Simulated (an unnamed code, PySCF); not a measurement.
# Timings for C6H8Ge: r²SCAN, CCSD(T) and more

C6H8Ge (SMILES C#[C][GeH]1[CH2]C=C[CH2]1) has 15 atoms, and is taken here as neutral and with spin multiplicity 1. A run at the CCSD(T)/def2-SVP level (156 basis functions) needed 38 s in the unnamed code, on 4 threads of an Arm Neoverse V2.

Neighbour distances: Ge–C 1.91 to 1.99 Å, C–C 1.23 to 1.51 Å, Ge–H 1.55 Å, C–H 1.08 to 1.11 Å. Single points, computed with the unnamed code. Each one ran with 4 threads of an Arm Neoverse V2.

| Method | Basis | Energy (hartree) | Correlation energy (hartree) | Wall time | Notes |
| --- | --- | --- | --- | --- | --- |
| MP2 | def2-TZVPP (346 functions) | −2308.45415 | −1.21562 | 11 s | 15 frozen orbitals |
| CCSD(T) | def2-SVP (156 functions) | −2307.82936 | −1.11130 | 38 s | 15 frozen orbitals |

No ratio is drawn from the two times, since the runs differ in settings.

Another geometry was used too. Neighbour distances: Ge–C 1.90 to 1.99 Å, C–C 1.20 to 1.50 Å, Ge–H 1.51 Å, C–H 1.05 to 1.09 Å. TDDFT calculation with polarisability, run with PySCF 2.14.0 (with in-house routines). Settings: def2-SVPD (222 functions); density fitting; PBE0 (6 singlets and 2 triplets). Result: lowest singlet excitation 6.19 eV, HOMO–LUMO gap 7.25 eV.

Another geometry was used too. Neighbour distances: Ge–C 1.91 to 1.99 Å, C–C 1.20 to 1.50 Å, Ge–H 1.51 Å, C–H 1.05 to 1.09 Å. Single point, computed with the unnamed code. Settings: def2-SVP (156 functions); no search from other starts. r²SCAN-D4 took 2.2 s on 4 threads of an Arm Neoverse V2. Result: energy −2309.78823 hartree.

The CCSD(T)/def2-SVP run was launched with `dft run input.yaml --threads 4 --pin off --max-ram 7830MiB --events-out events.jsonl --progress --plain --runs-dir runs`.

Each time is the wall time of a single run on a host shared with other jobs, which makes it rough. The times of the unnamed code are those of a development build of December 2026. Unless noted, its times include a search for a lower state from other starts. Results belong to these settings; their convergence is not shown here.
